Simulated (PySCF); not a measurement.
# C9H8O4 at 2 levels of theory: results, times and hardware

C9H8O4 (SMILES C=Cc1coc(OC(C)=O)cc1=O) has 21 atoms, and is taken here as neutral and with spin multiplicity 1. An NMR calculation at the B3LYP/6-31G* level (198 basis functions) took 70 s in PySCF, on 1 thread of an Intel Xeon Platinum 8488C (Sapphire Rapids).

Neighbour distances: C–O 1.19 to 1.37 Å, C–C 1.33 to 1.50 Å, C–H 1.08 to 1.09 Å. NMR calculations, run with PySCF 2.14.0 (with in-house routines). Settings: density fitting. Hardware for each run: 1 thread of an Intel Xeon Platinum 8488C (Sapphire Rapids).

| Method | Basis | Mean C shielding (ppm) | Mean H shielding (ppm) | HOMO–LUMO gap (eV) | Wall time |
| --- | --- | --- | --- | --- | --- |
| B3LYP | 6-31G* (198 functions) | 71.8 | 27.83 | 5.04 | 70 s |
| PBE0 | 6-31G-J (188 functions) | 60.5 | 27.82 | 5.45 | 80 s |

No ratio is drawn from the two times, since the runs differ in settings.

Each time is the wall time of a single run on a shared host, where other jobs can slow it. Results belong to these settings; their convergence is not shown here.
